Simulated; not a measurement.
# C2H8NaOSi: results and run times by method

C2H8NaOSi has 13 atoms, and is taken here with a charge of +1 and with spin multiplicity 1. A run at the r²SCAN-D4/def2-SVP level (115 basis functions) finished in 3.0 s, on 2 threads of an Arm Neoverse V1. Every run below took under ten seconds.

Neighbour distances include: Na–Si 3.15 Å, Si–O 1.66 Å, Si–C 1.89 Å, Na–O 2.08 Å. Single points, computed with an electronic-structure code. Each one ran with 2 threads of an Arm Neoverse V1.

| Method | Basis | Energy (hartree) | Wall time | Notes |
| --- | --- | --- | --- | --- |
| r²SCAN-D4 | def2-SVP (115 functions) | −607.48541 | 3.0 s | no search from other starts |
| HF | STO-3G (41 functions) | −598.80103 | 0.20 s |  |

No cost ratio is given, since the runs differ in settings.

The r²SCAN-D4/def2-SVP run was launched with `dft run input.yaml --threads 2 --pin off --max-ram 4350MiB --events-out events.jsonl --progress --plain --runs-dir runs`.

Times are wall-clock times, each measured once on a shared host, where other jobs can slow it. The times of the program are those of a development build of December 2026. Unless noted, its times include a search for a lower state from other starts. The results hold for the settings shown, and need not be converged.
